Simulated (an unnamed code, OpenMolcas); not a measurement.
# CH6NPSi at 11 levels of theory: results, times and hardware

CH6NPSi (SMILES C1NP[SiH2]1) has 10 atoms, and is taken here as neutral and with spin multiplicity 3, which need not be its ground state. A run at the CCSD(T)/def2-SVP level (94 basis functions) needed 90 s in the unnamed code, on 1 thread of an Arm Neoverse V2.

Neighbour distances include: Si–P 2.26 Å, P–N 1.74 Å, Si–C 1.90 Å, C–N 1.47 Å. Single points, run with the unnamed code. Settings: def2-SVP (94 functions); unrestricted. Each one ran with 1 thread of an Arm Neoverse V2.

| Method | Energy (hartree) | Correlation energy (hartree) | Wall time | Notes |
| --- | --- | --- | --- | --- |
| PBE | −726.42252 | – | 14 s |  |
| revPBE | −726.70080 | – | 14 s |  |
| r²SCAN | −726.74311 | – | 32 s |  |
| HF | −725.00536 | – | 8.4 s |  |
| B3LYP | −726.88181 | – | 21 s |  |
| PBE0 | −726.48551 | – | 22 s |  |
| ωB97M-V | −726.74099 | – | 4.1 min |  |
| B2PLYP | −726.46544 | – | 21 s | 12 frozen orbitals |
| MP2 | −725.51720 | −0.51184 | 8.1 s | 12 frozen orbitals |
| RPA@PBE | −725.86130 | −0.91457 | 24 s | 12 frozen orbitals |
| CCSD(T) | −725.59264 | −0.58728 | 90 s | 12 frozen orbitals |

No ratio to PBE is drawn for the higher levels, because of different settings or searches for a lower state. MP2 gives 87 % of the correlation energy of CCSD(T).

The geometry is the same as above. Single points, run with OpenMolcas 26.06. Settings: def2-SVP (94 functions). Each one ran with 1 thread of an AMD EPYC 7R43 (Zen 3).

| Method | Energy (hartree) | Dipole (D) | Notes |
| --- | --- | --- | --- |
| PBE | −726.42252 | 1.70 | unrestricted |
| r²SCAN | −726.74312 | 1.73 | unrestricted |
| HF | −725.00536 | 0.99 | unrestricted |
| B3LYP | −726.88181 | 1.52 | unrestricted |
| CCSD(T) | −725.59267 | – | 12 frozen orbitals; restricted open-shell |

The CCSD(T) (unnamed code) run was launched with `dft run input.yaml --threads 1 --pin off --max-ram 3480MiB --events-out events.jsonl --progress --plain --runs-dir runs`.

Each time is the wall time of a single run on a host shared with other jobs, which makes it rough. The times of the unnamed code are those of a development build of December 2026. Unless noted, its times include a search for a lower state from other starts. Results belong to these settings; their convergence is not shown here.
